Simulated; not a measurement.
# C2H8N2Zn at 4 levels of theory: results, times and hardware

C2H8N2Zn (SMILES C[N](C)[Zn][NH2]) has 13 atoms, and is taken here as neutral and with spin multiplicity 3, which need not be its ground state. A run at the CCSD(T)/def2-SVP level (127 basis functions) finished in 3.0 min, on 2 threads of an Arm Neoverse V2.

Neighbour distances: Zn–N 1.93 to 2.16 Å, C–N 1.42 Å, N–H 1.02 to 1.03 Å, C–H 1.10 to 1.11 Å. Single points, computed with an electronic-structure code. Settings: unrestricted. Hardware for each run: 2 threads of an Arm Neoverse V2.

| Method | Basis | Energy (hartree) | Correlation energy (hartree) | Wall time | Notes |
| --- | --- | --- | --- | --- | --- |
| MP2 | def2-TZVPP (300 functions) | −1968.67988 | −1.57665 | 20 s | 9 frozen orbitals |
| CCSD(T) | def2-SVP (127 functions) | −1967.66373 | −1.02701 | 3.0 min | 9 frozen orbitals |

No cost ratio is given, since the runs differ in settings.

Another geometry was used too. Neighbour distances: Zn–N 1.81 Å, C–N 1.43 Å, N–H 1.02 Å, C–H 1.10 to 1.11 Å. Single point, computed with an electronic-structure code. Settings: def2-SVPD (178 functions); unrestricted. PBE0 took 20 s on 2 threads of an Arm Neoverse V2. Result: energy −1968.93460 hartree.

Another geometry was used too. Neighbour distances: Zn–N 2.18 to 2.23 Å, C–N 1.40 to 1.42 Å, N–H 1.01 Å, C–H 1.09 to 1.14 Å. Single point, computed with an electronic-structure code. Settings: def2-SVP (127 functions); unrestricted; no search from other starts. r²SCAN-D4 took 5.7 s on 2 threads of an Arm Neoverse V2. Result: energy −1969.29737 hartree.

The CCSD(T)/def2-SVP run was launched with `dft run input.yaml --threads 2 --pin off --max-ram 6090MiB --events-out events.jsonl --progress --plain --runs-dir runs`.

Each time is the wall time of a single run on a shared host, where other jobs can slow it. The times of the program are those of a development build of December 2026. Unless noted, its times include a search for a lower state from other starts. The results hold for the settings shown, and need not be converged.
